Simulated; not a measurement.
# The cost of calculations on Mg2MnAl3S8

The system is a periodic cell of composition Mg2MnAl3S8. A run at the r²SCAN level (14 atoms, 6×6×6 k mesh) needed 9.6 min, on 1 thread of an Arm Neoverse V2.

Cell: 14 atoms, edges of 7.244, 7.244 and 7.262 Å, angles of 119.9°, 119.9° and 60°, 19.27 Å³ per atom. Single points with forces, stress, populations and field gradients, run with an electronic-structure code. Settings: a 6×6×6 k mesh; spin-polarised. Each run used 1 thread of an Arm Neoverse V2.
- PBE (plane waves to 420 eV with PAW): 3.7 min; no gap, pressure −0.1 GPa, largest force 0.035 eV/Å, net moment 4.00 μB
- r²SCAN (plane waves to 500 eV with PAW): 9.6 min; no gap, pressure −1.2 GPa, largest force 0.134 eV/Å, net moment 4.00 μB

No cost ratio is given, since the runs differ in settings.

The r²SCAN run was launched with `dft run input.yaml --threads 1 --pin off --max-ram 3072MiB --backend cpu --events-out ev --progress --plain --runs-dir out`.

Times are wall-clock times, each measured once on a shared host, where other jobs can slow it. The program was a development build of December 2026, and later builds may differ in speed. With spin, its times can include a search for a lower state. The results hold for the settings shown, and need not be converged.
